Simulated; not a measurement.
# Timings for Ti3Cu2Al3: PBE and r²SCAN

The system is a crystal of composition Ti3Cu2Al3. A run at the r²SCAN level (8 atoms, 12×12×2 k mesh) finished in 2.6 min, on 1 thread of an Intel Xeon Platinum 8375C (Ice Lake). Every run below took under five minutes.

Cell: 8 atoms, space group P4/mmm, edges of 2.861, 2.861 and 14.696 Å, angles of 90°, 15.04 Å³ per atom. Single points with forces, stress and populations, computed with an electronic-structure code. Settings: spin-polarised. Hardware for each run: 1 thread of an Intel Xeon Platinum 8375C (Ice Lake).
- PBE (plane waves to 420 eV with PAW; 8×8×2 mesh): 50 s; no gap, pressure 0.0 GPa, largest force 0.042 eV/Å, net moment 0.67 μB
- r²SCAN (plane waves to 500 eV with PAW; 12×12×2 mesh): 2.6 min; no gap, pressure −2.3 GPa, largest force 0.138 eV/Å, net moment 0.83 μB

No ratio is drawn from the two times, since the runs differ in settings.

The r²SCAN run was launched with `dft run input.yaml --threads 1 --pin off --max-ram 2560MiB --backend cpu --events-out ev --progress --plain --runs-dir out`.

Each time is the wall time of a single run on a shared host, where other jobs can slow it. The times of the program are those of a development build of December 2026. With spin, its times can include a search for a lower state. Some runs may not have reached the lowest state. Results belong to these settings; their convergence is not shown here.
